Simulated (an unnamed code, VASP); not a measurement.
Timings for HBr: PBE, G₀W₀@PBE and more

The system is a crystal of composition HBr. A run at the G₀W₀@PBE level (4 atoms, 4×4×4 k mesh) needed 10 min in the unnamed code, on 2 threads of an AMD EPYC 9R45 (Zen 5).

Cell: 4 atoms, space group Cmc2_1, edges of 4.021, 4.021 and 5.383 Å, angles of 90°, 90° and 81.1°, 21.49 Å³ per atom. Single points, computed with the unnamed code. Settings: no spin polarisation.

Method      Basis        k mesh  Gap (eV)  Pressure (GPa)  Largest force (eV/Å)  Wall time  Hardware                          Notes
PBE         PAW, 420 eV  6×6×6   4.61      1.7             0.258                 2.4 s      2 threads, AMD EPYC 9R45 (Zen 5)  also forces, stress and bands on a path
r²SCAN      PAW, 500 eV  6×6×6   5.24      0.5             0.044                 3.5 s      2 threads, AMD EPYC 9R45 (Zen 5)  also forces, stress, bands on a path and fields on a grid
HF          PAW, 420 eV  4×4×4   12.87     2.0             1.080                 39 s       2 threads, AMD EPYC 9R45 (Zen 5)  also forces, stress and bands on a path
HSE06       PAW, 420 eV  4×4×4   5.93      1.0             0.167                 29 s       2 threads, AMD EPYC 9R45 (Zen 5)  also forces, stress and bands on a path
PBE0        PAW, 420 eV  4×4×4   6.65      0.9             0.174                 26 s       2 threads, AMD EPYC 9R45 (Zen 5)  also forces, stress and bands on a path
G₀W₀@HSE06  PAW, 420 eV  4×4×2   7.80      –               –                     5.1 min    2 threads, Arm Neoverse V1        323 empty bands; screening to 140 eV; contour deformation
G₀W₀@LDA    PAW, 420 eV  4×4×2   6.93      –               –                     2.3 min    2 threads, Arm Neoverse V1        323 empty bands; screening to 140 eV; contour deformation
G₀W₀@PBE    PAW, 420 eV  4×4×4   7.28      –               –                     10 min     2 threads, AMD EPYC 9R45 (Zen 5)  637 empty bands; screening to 220 eV; contour deformation

At the same numerical settings on the same kind of machine, PBE0 took about 0.66 times as long as HF. A ratio under one can come from fewer iterations or a quieter host. No ratio to HF is drawn for G₀W₀@HSE06, G₀W₀@LDA or G₀W₀@PBE, since the runs differ in hardware or settings. The 7.80 eV of G₀W₀@HSE06 is a quasiparticle gap; its starting point has 5.93 eV.

Another cell: 4 atoms, space group Cmc2_1, edges of 4.197, 4.197 and 5.508 Å, angles of 90°, 90° and 79.6°, 23.86 Å³ per atom. Single point, computed with the unnamed code. Settings: plane waves to 980 eV with norm-conserving potentials; a 4×4×2 k mesh; no spin polarisation. RPA@PBE (response to 202 eV, extrapolated) took 3.5 min on one NVIDIA H100 GPU and 2 threads of an AMD EPYC 7R13 (Zen 3). Result: correlation energy −5.601 eV/atom.

Cell: 4 atoms, space group Cmc2_1, edges of 4.021, 4.021 and 5.383 Å, angles of 90°, 90° and 81.1°, 21.49 Å³ per atom. Single points, computed with VASP 6.6.1. Settings: no spin polarisation.

Method        Basis                      k mesh  Gap (eV)  Pressure (GPa)  Largest force (eV/Å)  Hardware                                               Notes
PBE           PAW (Br, H), 500 eV        4×4×4   4.61      1.7             0.270                 1 MPI rank, Intel Xeon Platinum 8259CL (Cascade Lake)  also forces and stress
r²SCAN+rVV10  PAW (Br, H), 520 eV        6×6×4   5.15      0.0             0.021                 1 MPI rank, AMD EPYC 9R45 (Zen 5)                      also forces and stress
HSE06         PAW (Br, H), 400 eV        4×4×4   5.92      0.7             0.164                 1 MPI rank, Intel Xeon Platinum 8375C (Ice Lake)       also forces, stress and fields on a grid
G₀W₀@r²SCAN   PAW (Br_GW, H_GW), 500 eV  4×4×2   7.53      –               –                     1 MPI rank, Intel Xeon 6975P-C (Granite Rapids)        331 bands; screening to 140 eV; PRECFOCK = Fast

The 7.53 eV of G₀W₀@r²SCAN is a quasiparticle gap; its starting point has 5.22 eV. r²SCAN+rVV10 and HSE06 include a first step with PBE.

Starting cell: 4 atoms, space group Cmc2_1, edges of 4.094, 4.094 and 5.614 Å, angles of 90°, 90° and 83.3°, 23.36 Å³ per atom. Relaxation of cell and atoms, computed with VASP 6.6.1. Settings: plane waves to 550 eV with PAW (Br, H); a 6×6×6 k mesh; no spin polarisation; r²SCAN with 1 MPI rank on an AMD EPYC (Zen 5). Result: relaxed volume 23.59 Å³/atom, gap 5.29 eV.

r²SCAN includes a first relaxation with PBE.

The G₀W₀@PBE run was launched with:
    dft run input.yaml --threads 2 --pin off --max-ram 2211MiB --backend cpu --events-out ev --progress --plain --runs-dir out

Each time is the wall time of a single run on a host shared with other jobs, which makes it rough. Other jobs may have used the GPU too. The unnamed code was a development build of December 2026, and later builds may differ in speed. Gaps are read on the k mesh, which can miss the band edges. Results belong to these settings; their convergence is not shown here.
